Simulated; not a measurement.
# How long does B3LYP take for GePH5Cl2?

GePH5Cl2 has 9 atoms, and is taken here as neutral and with spin multiplicity 1. A geometry optimisation at the B3LYP/def2-SVP level (111 basis functions) finished in 42 s, on 4 threads of an Arm Neoverse V2. Every run below took under a minute.

Neighbour distances at the start: Ge–Cl 2.17 to 2.20 Å, Ge–H 1.53 to 1.54 Å, P–H 1.42 Å. No bond of normal length joins GeH2Cl2 and PH3, which come within 2.35 Å. Geometry optimisation, run with an electronic-structure code. Settings: def2-SVP (111 functions). B3LYP took 42 s on 4 threads of an Arm Neoverse V2. Result: energy −3341.25904 hartree, dipole 2.72 D.

Neighbour distances at the start: Ge–Cl 2.17 to 2.18 Å, Ge–H 1.55 Å, P–H 1.43 to 1.44 Å. No bond of normal length joins GeH2Cl2 and PH3, which come within 1.87 Å. Geometry optimisation, run with an electronic-structure code. Settings: def2-SVP (111 functions). PBE took 26 s on 2 threads of an Intel Xeon Platinum 8488C (Sapphire Rapids). Result: energy −3340.29486 hartree, dipole 2.57 D.

The B3LYP run was launched with `dft run input.yaml --threads 4 --pin off --max-ram 5120MiB --backend cpu --events-out ev --progress --plain --runs-dir out`.

Each time is the wall time of a single run on a shared host, where other jobs can slow it. The times of the program are those of a development build of December 2026. Unless noted, its times include a search for a lower state from other starts. Results belong to these settings; their convergence is not shown here.
